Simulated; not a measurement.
# Ge3Cl at 3 levels of theory: results, times and hardware

Ge3Cl has 4 atoms, and is taken here with a charge of +1 and with spin multiplicity 1. A run at the PBE0-D4/def2-TZVP level (181 basis functions) needed 2.8 s, on 4 threads of an Arm Neoverse V2.

Neighbour distances: Ge–Ge 2.41 to 2.68 Å, Ge–Cl 2.47 to 2.48 Å. Single points, computed with an electronic-structure code. Settings: def2-TZVP (181 functions); no search from other starts. Hardware for each run: 4 threads of an Arm Neoverse V2.

| Method | Energy (hartree) | HOMO–LUMO gap (eV) | Wall time | Notes |
| --- | --- | --- | --- | --- |
| PBE-D4 | −6689.87506 | 0.66 | 1.4 s | started from an earlier run |
| r²SCAN-D4 | −6690.91419 | 0.84 | 3.5 s | started from an earlier run |
| PBE0-D4 | −6690.04258 | 2.09 | 2.8 s |  |

No ratio to PBE-D4 is drawn for r²SCAN-D4 or PBE0-D4, because of different settings or a start from an earlier run.

The PBE0-D4 run was launched with `dft run in.yaml --threads 4 --pin off --events-out ev --progress --plain --max-ram 4787MiB`.

Times are wall-clock times, each measured once on a shared host, where other jobs can slow it. The times of the program are those of a development build of December 2026. Results belong to these settings; their convergence is not shown here.
